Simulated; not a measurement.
# What PBE and CCSD(T) cost for Li5H4

Li5H4 has 9 atoms, and is taken here as neutral and with spin multiplicity 2. A run at the CCSD(T)/def2-TZVPD level (121 basis functions) finished in 15 s, on 4 threads of an Arm Neoverse V2, building on an earlier run. Every run below took under a minute.

Neighbour distances: Li–Li 2.48 to 2.98 Å, Li–H 1.69 to 1.84 Å. Single points, run with an electronic-structure code. Settings: unrestricted; no search from other starts. Each run used 4 threads of an Arm Neoverse V2.

| Method | Basis | Energy (hartree) | Correlation energy (hartree) | Wall time | Notes |
| --- | --- | --- | --- | --- | --- |
| BLYP-D4 | def2-TZVP (94 functions) | −40.01548 | – | 1.0 s | started from an earlier run |
| PBE-D4 | def2-TZVP (94 functions) | −39.90144 | – | 0.85 s | started from an earlier run |
| r²SCAN-D4 | def2-TZVP (94 functions) | −39.99899 | – | 1.9 s | started from an earlier run |
| HF | 6-31G (53 functions) | −39.57342 | – | 0.20 s |  |
| B3LYP-D4 | def2-TZVP (94 functions) | −40.09252 | – | 1.0 s | started from an earlier run |
| HSE06-D4 | def2-TZVP (94 functions) | −39.92230 | – | 1.0 s | started from an earlier run |
| LC-ωPBE | def2-TZVP (94 functions) | −39.97264 | – | 2.0 s | started from an earlier run |
| B2GP-PLYP | def2-mTZVPP (75 functions) | −39.93276 | – | 3.0 s | no frozen orbitals; also forces |
| MP2 | def2-TZVP (94 functions) | −39.85197 | −0.25213 | 0.30 s | no frozen orbitals; started from an earlier run |
| RPA@PBE | def2-TZVP (94 functions) | −40.15305 | −0.57316 | 1.2 s | no frozen orbitals; started from an earlier run |
| CCSD(T) | def2-TZVPD (121 functions) | −39.92391 | −0.31712 | 15 s | no frozen orbitals; started from an earlier run |

No ratio to PBE-D4/def2-TZVP is drawn for the higher levels, because of different settings or a start from an earlier run.

The CCSD(T)/def2-TZVPD run was launched with `dft run in.yaml --threads 4 --pin off --events-out ev --progress --plain --max-ram 3916MiB`.

Each time is the wall time of a single run on a host shared with other jobs, which makes it rough. The times of the program are those of a development build of December 2026. Results belong to these settings; their convergence is not shown here.
